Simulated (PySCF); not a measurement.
# C4H3BrN2Se at 2 levels of theory: results, times and hardware

C4H3BrN2Se (SMILES [SeH]c1ncncc1Br) has 11 atoms, and is taken here as neutral and with spin multiplicity 1. A run at the B3LYP/def2-SVP level (163 basis functions) finished in 11 s in PySCF, on 1 thread of an Arm Neoverse V2. Every run below took under a minute.

Neighbour distances include: C–Br 1.90 Å, C–Se 1.88 Å, C–N 1.32 Å, C–C 1.39 to 1.40 Å. NMR calculation with field gradients, computed with PySCF 2.14.0 (with in-house routines). Settings: pcSseg-1 (199 functions); density fitting; continuum solvent, benzene. WP04 took 31 s on 1 thread of an Arm Neoverse V2. Result: mean C shielding 9.5 ppm, mean H shielding 24.53 ppm, HOMO–LUMO gap 4.55 eV.

The geometry is the same as above. Single point, computed with PySCF 2.14.0 (with in-house routines). Settings: def2-SVP (163 functions); density fitting; continuum solvent, benzene. B3LYP took 11 s on 1 thread of an Arm Neoverse V2. Result: energy −5238.68694 hartree, HOMO–LUMO gap 5.19 eV, dipole 1.81 D.

Each time is the wall time of a single run on a shared host, where other jobs can slow it. Results belong to these settings; their convergence is not shown here.
